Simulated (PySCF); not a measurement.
# CH4BFO: results and run times by method

The system is CH4BFO in a periodic box. A run at the G₀W₀@PBE0 level (8 atoms, 1×1×1 k mesh) took 49 s in PySCF, on 2 threads of an Intel Xeon at 2.7 GHz, building on an earlier run.

Cell: 8 atoms, edges of 12.000, 13.000 and 12.000 Å, angles of 90°. Single points, run with PySCF 2.14.0. Settings: Gaussian basis pob-tzvp-rev2 (all-electron); a 1×1×1 k mesh; no spin polarisation; integrals read from an earlier run. Each one ran with 2 threads of an Intel Xeon at 2.7 GHz.

| Method | Gap (eV) | Correlation energy (eV/atom) | Wall time | Notes |
| --- | --- | --- | --- | --- |
| RPA@PBE | – | −3.187 | 46 s | 4 frozen bands; time includes a second solve with a finite-size correction |
| G₀W₀@PBE0 | 16.30 | – | 49 s | 4 frozen bands |

No ratio is drawn from the two times, because of a start from an earlier run. The 16.30 eV of G₀W₀@PBE0 is a quasiparticle gap; its starting point has 11.35 eV.

The G₀W₀@PBE0 run was launched with `OMP_NUM_THREADS=2 python -u run.py > log`.

Each time is the wall time of a single run on a shared host, where other jobs can slow it. Gaps lie between the cell's highest filled and lowest empty level on the k mesh. The results hold for the settings shown, and need not be converged.
